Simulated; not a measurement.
# What LDA and r²SCAN cost for HfTc

The system is a crystal of composition HfTc. A run at the r²SCAN level (2 atoms, 13×13×13 k mesh) took 68 s, on 1 thread of an Arm Neoverse V1.

Cell: 2 atoms, space group Pm-3m, edges of 3.270 Å, angles of 90°, 17.48 Å³ per atom. Single points with forces, stress and bands on a path, computed with an electronic-structure code. Settings: all-electron LAPW; a 13×13×13 k mesh; no spin polarisation. Hardware for each run: 1 thread of an Arm Neoverse V1.
- LDA: 56 s; no gap, pressure −12.2 GPa
- PBEsol: 56 s; no gap, pressure −7.4 GPa
- r²SCAN: 68 s; no gap, pressure −3.5 GPa

At the same numerical settings on the same kind of machine, r²SCAN took about 1.2 times as long as LDA.

The r²SCAN run was launched with `dft run input.yaml --threads 1 --pin off --max-ram 2048MiB --backend cpu --events-out ev --progress --plain --runs-dir out`.

Times are wall-clock times, each measured once on a host shared with other jobs, which makes it rough. The program was a development build of December 2026, and later builds may differ in speed. The results hold for the settings shown, and need not be converged.
